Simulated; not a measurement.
# How long does r²SCAN take for BGeBrF2?

BGeBrF2 (SMILES F[B]1[Br+][Ge-]1[F]) has 5 atoms, and is taken here as neutral and with spin multiplicity 1. A run at the r²SCAN-D4/def2-SVP level (106 basis functions) took 1.9 s, on 2 threads of an Intel Xeon at 2.7 GHz.

Neighbour distances include: Ge–Br 2.77 Å, Ge–F 1.84 Å, B–Br 1.96 Å, B–Ge 2.17 Å. Single points, run with an electronic-structure code. Each run used 2 threads of an Intel Xeon at 2.7 GHz.
- r²SCAN-D4 (def2-SVP, 106 functions; no search from other starts): 1.9 s; energy −4874.92301 hartree
- HF (STO-3G, 51 functions): 0.53 s; energy −4816.90344 hartree

No cost ratio is given, since the runs differ in settings.

The r²SCAN-D4/def2-SVP run was launched with `dft run input.yaml --threads 2 --pin off --max-ram 4350MiB --events-out events.jsonl --progress --plain --runs-dir runs`.

Each time is the wall time of a single run on a shared host, where other jobs can slow it. The times of the program are those of a development build of December 2026. Unless noted, its times include a search for a lower state from other starts. Results belong to these settings; their convergence is not shown here.
